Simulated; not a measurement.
# What r²SCAN and CCSD(T) cost for CH2MgO

CH2MgO has 5 atoms, and is taken here as neutral and with spin multiplicity 1. A run at the CCSD(T)/def2-TZVPP level (122 basis functions) took 26 s, on 1 thread of an Intel Xeon at 2.5 GHz (Skylake/Cascade Lake). Every run below took under a minute.

Neighbour distances: Mg–C 2.59 Å, C–O 1.13 Å, Mg–H 1.71 Å. Single points, run with an electronic-structure code. Each one ran with 1 thread of an Intel Xeon at 2.5 GHz (Skylake/Cascade Lake).

| Method | Basis | Energy (hartree) | Correlation energy (hartree) | HOMO–LUMO gap (eV) | Dipole (D) | Wall time | Notes |
| --- | --- | --- | --- | --- | --- | --- | --- |
| PBE0 | def2-TZVPD (130 functions) | −314.36233 | – | 4.79 | 2.00 | 5.1 s | also forces |
| CCSD(T) | def2-TZVPP (122 functions) | −314.13842 | −0.61823 | – | – | 26 s | 3 frozen orbitals |

No ratio is drawn from the two times, since the runs differ in settings.

Another geometry was used too. Neighbour distances: Mg–C 2.25 Å, C–O 1.12 Å, Mg–H 1.63 Å. Single point, computed with an electronic-structure code. Settings: def2-SVP (56 functions); no search from other starts. r²SCAN-D4 took 1.8 s on 1 thread of an Intel Xeon at 2.5 GHz (Skylake/Cascade Lake). Result: energy −314.28276 hartree.

The CCSD(T)/def2-TZVPP run was launched with `dft run input.yaml --threads 1 --pin off --max-ram 2610MiB --events-out events.jsonl --progress --plain --runs-dir runs`.

Each time is the wall time of a single run on a shared host, where other jobs can slow it. The program was a development build of December 2026, and later builds may differ in speed. Unless noted, its times include a search for a lower state from other starts. The results hold for the settings shown, and need not be converged.
